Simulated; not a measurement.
# The cost of calculations on C4H2Mg

C4H2Mg (SMILES [CH][C]1[C]2[CH][Mg]12) has 7 atoms, and is taken here as neutral and with spin multiplicity 3, which need not be its ground state. A run at the r²SCAN-D4/def2-SVP level (84 basis functions) finished in 4.5 s, on 1 thread of an Intel Xeon 6975P-C (Granite Rapids). Every run below took under ten seconds.

Neighbour distances: Mg–C 2.20 to 2.58 Å, C–C 1.24 to 1.35 Å, C–H 1.06 to 1.08 Å. Single points, run with an electronic-structure code. Settings: unrestricted. Each run used 1 thread of an Intel Xeon 6975P-C (Granite Rapids).

| Method | Basis | Energy (hartree) | Wall time | Notes |
| --- | --- | --- | --- | --- |
| r²SCAN-D4 | def2-SVP (84 functions) | −353.21997 | 4.5 s | no search from other starts |
| HF | STO-3G (31 functions) | −347.64724 | 0.48 s |  |

No ratio is drawn from the two times, since the runs differ in settings. ⟨S²⟩ of the unrestricted determinant reaches 2.82, against 2.00 for a pure spin state.

The r²SCAN-D4/def2-SVP run was launched with `dft run input.yaml --threads 1 --pin off --max-ram 2610MiB --events-out events.jsonl --progress --plain --runs-dir runs`.

Times are wall-clock times, each measured once on a host shared with other jobs, which makes it rough. The program was a development build of December 2026, and later builds may differ in speed. Unless noted, its times include a search for a lower state from other starts. The results hold for the settings shown, and need not be converged.
